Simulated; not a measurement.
# Sn2Cl3 at 8 levels of theory: results, times and hardware

Sn2Cl3 has 5 atoms, and is taken here as neutral and with spin multiplicity 2. A run at the CCSD(T)/def2-SVP level (106 basis functions) took 21 s, on 4 threads of an AMD EPYC 7B13 (Zen 3), building on an earlier run. Every run below took under a minute.

Neighbour distances: Sn–Cl 2.42 to 2.68 Å. Single points, run with an electronic-structure code. Settings: unrestricted; no search from other starts. Each run used 4 threads of an AMD EPYC 7B13 (Zen 3).

| Method | Basis | Energy (hartree) | Correlation energy (hartree) | Wall time | Notes |
| --- | --- | --- | --- | --- | --- |
| PBE-D4 | def2-TZVP (211 functions) | −1808.88210 | – | 3.5 s | core potential; started from an earlier run |
| r²SCAN-D4 | def2-TZVP (211 functions) | −1809.50650 | – | 7.5 s | core potential; started from an earlier run |
| HF | STO-3G (81 functions) | −13290.53566 | – | 1.7 s |  |
| PBE0-D4 | def2-TZVP (211 functions) | −1808.99818 | – | 8.0 s | core potential; started from an earlier run |
| r²SCAN0-D4 | def2-TZVP (211 functions) | −1809.43575 | – | 13 s | core potential; started from an earlier run |
| MP2 | def2-TZVP (211 functions) | −1806.58580 | −1.15224 | 6.5 s | 23 frozen orbitals; core potential; started from an earlier run |
| RPA@PBE | def2-TZVP (211 functions) | −1807.08218 | −1.72475 | 7.5 s | 23 frozen orbitals; core potential; started from an earlier run |
| CCSD(T) | def2-SVP (106 functions) | −1805.57710 | −0.62371 | 21 s | 23 frozen orbitals; core potential; started from an earlier run |

No ratio to PBE-D4/def2-TZVP is drawn for the higher levels, because of different settings or a start from an earlier run.

The CCSD(T)/def2-SVP run was launched with `dft run in.yaml --threads 4 --pin off --events-out ev --progress --plain --max-ram 4787MiB`.

Times are wall-clock times, each measured once on a shared host, where other jobs can slow it. The times of the program are those of a development build of December 2026. Results belong to these settings; their convergence is not shown here.
